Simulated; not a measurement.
# BSiHIF: results and run times by method

BSiHIF (SMILES FB1[SiH-][I+]1) has 5 atoms, and is taken here as neutral and with spin multiplicity 1. A run at the CCSD(T)/def2-TZVP level (155 basis functions) needed 94 s, on 1 thread of an Arm Neoverse V2.

Neighbour distances include: Si–I 2.82 Å, B–I 2.31 Å, B–Si 1.96 Å, B–F 1.29 Å. Single points, run with an electronic-structure code. Settings: core potential. Each one ran with 1 thread of an Arm Neoverse V2.
- PBE0 (def2-TZVPD, 188 functions; also forces): 9.6 s; energy −712.33697 hartree, HOMO–LUMO gap 4.78 eV, dipole 0.53 D
- CCSD(T) (def2-TZVP, 155 functions; 11 frozen orbitals): 94 s; energy −711.33370 hartree, correlation energy −0.96278 hartree

No cost ratio is given, since the runs differ in settings.

The CCSD(T)/def2-TZVP run was launched with `dft run input.yaml --threads 1 --pin off --max-ram 2610MiB --events-out events.jsonl --progress --plain --runs-dir runs`.

Each time is the wall time of a single run on a shared host, where other jobs can slow it. The program was a development build of December 2026, and later builds may differ in speed. Unless noted, its times include a search for a lower state from other starts. The results hold for the settings shown, and need not be converged.
